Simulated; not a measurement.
# C2H10O3Si2Ti: results and run times by method

C2H10O3Si2Ti has 18 atoms, and is taken here as neutral and with spin multiplicity 1. A run at the CCSD(T)/def2-SVP level (187 basis functions) needed 8.0 s, on one NVIDIA H100 GPU and 2 threads of an AMD EPYC 7R13 (Zen 3), building on an earlier run.

Neighbour distances include: Ti–Si 3.18 Å, Ti–O 1.80 Å, Ti–C 2.07 Å, Si–O 1.68 to 1.69 Å. Single points, computed with an electronic-structure code. Settings: no search from other starts.

| Method | Basis | Energy (hartree) | Correlation energy (hartree) | HOMO–LUMO gap (eV) | Wall time | Hardware | Notes |
| --- | --- | --- | --- | --- | --- | --- | --- |
| PBE-D4 | def2-TZVP (334 functions) | −1735.95305 | – | 3.50 | 4.9 s | 1 × NVIDIA H100 + 2 threads, AMD EPYC 7R13 (Zen 3) | started from an earlier run |
| r²SCAN-D4 | def2-TZVP (334 functions) | −1736.58496 | – | 4.00 | 9.0 s | 1 × NVIDIA H100 + 2 threads, AMD EPYC 7R13 (Zen 3) | started from an earlier run; also forces |
| HF | 6-31G (118 functions) | −1732.36990 | – | 13.44 | 2.4 s | 2 threads, AMD EPYC 7R13 (Zen 3) |  |
| B3LYP-D4 | def2-TZVP (334 functions) | −1736.90639 | – | 5.56 | 9.0 s | 1 × NVIDIA H100 + 2 threads, AMD EPYC 7R13 (Zen 3) | started from an earlier run |
| PBE0-D4 | def2-TZVP (334 functions) | −1736.02427 | – | 6.10 | 9.0 s | 1 × NVIDIA H100 + 2 threads, AMD EPYC 7R13 (Zen 3) | started from an earlier run |
| r²SCAN0-D4 | def2-TZVP (334 functions) | −1736.49212 | – | 6.44 | 8.5 s | 1 × NVIDIA H100 + 2 threads, AMD EPYC 7R13 (Zen 3) | started from an earlier run |
| B2PLYP | def2-TZVP (334 functions) | −1736.16500 | – | – | 7.5 s | 1 × NVIDIA H100 + 2 threads, AMD EPYC 7R13 (Zen 3) | 20 frozen orbitals; started from an earlier run |
| MP2 | def2-TZVP (334 functions) | −1734.53127 | −1.66284 | – | 7.5 s | 1 × NVIDIA H100 + 2 threads, AMD EPYC 7R13 (Zen 3) | 20 frozen orbitals; started from an earlier run |
| RPA@PBE | def2-TZVP (334 functions) | −1735.37800 | −2.66716 | – | 12 s | 1 × NVIDIA H100 + 2 threads, AMD EPYC 7R13 (Zen 3) | 20 frozen orbitals; started from an earlier run |
| CCSD(T) | def2-SVP (187 functions) | −1733.61261 | −1.45327 | – | 8.0 s | 1 × NVIDIA H100 + 2 threads, AMD EPYC 7R13 (Zen 3) | 20 frozen orbitals; started from an earlier run |

No ratio to PBE-D4/def2-TZVP is drawn for the higher levels, because of different settings or a start from an earlier run.

The CCSD(T)/def2-SVP run was launched with `dft run in.yaml --threads 2 --pin off --events-out ev --progress --plain --max-ram 32768MiB --backend cuda --devices 0, --max-vram 18GiB`.

Times are wall-clock times, each measured once on a host shared with other jobs, which makes it rough. Other jobs may have used the GPU too. The times of the program are those of a development build of December 2026. Results belong to these settings; their convergence is not shown here.
